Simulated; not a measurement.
# How long does HSE06 take for Ga5Al3N8?

The system is a periodic cell of composition Ga5Al3N8. A run at the HSE06 level (128 atoms, 1×1×1 k mesh) needed 59 s, on one NVIDIA GB300 GPU and 8 threads of an Arm Neoverse V2. Every run below took under five minutes.

Cell: 128 atoms, space group P1, edges of 12.594 Å, angles of 60°, 11.03 Å³ per atom. Single point with forces, populations and analysis of states, computed with an electronic-structure code. Settings: plane waves to 420 eV with PAW; a 1×1×1 k mesh; no spin polarisation. HSE06 took 59 s on one NVIDIA GB300 GPU and 8 threads of an Arm Neoverse V2. Result: gap 3.84 eV, largest force 0.092 eV/Å.

Starting cell: 128 atoms, space group P1, edges of 12.593 Å, angles of 60°, 11.03 Å³ per atom. Relaxation of the atoms and part of the cell, computed with an electronic-structure code. Further output: populations. Settings: plane waves to 420 eV with PAW; a 1×1×1 shifted k mesh; no spin polarisation. PBEsol took 9.4 s on one NVIDIA GB300 GPU and 8 threads of an Arm Neoverse V2. Result: relaxed volume 11.03 Å³/atom, gap 3.54 eV.

The HSE06 run was launched with `dft run in.yaml --threads 8 --pin off --max-ram 118750MiB --runs-dir r --events-out ev --progress --plain --backend cuda --devices 0,`.

Each time is the wall time of a single run on a shared host, where other jobs can slow it. Other jobs may have used the GPU too. The program was a development build of December 2026, and later builds may differ in speed. Gaps are read on the k mesh, which can miss the band edges. The results hold for the settings shown, and need not be converged.
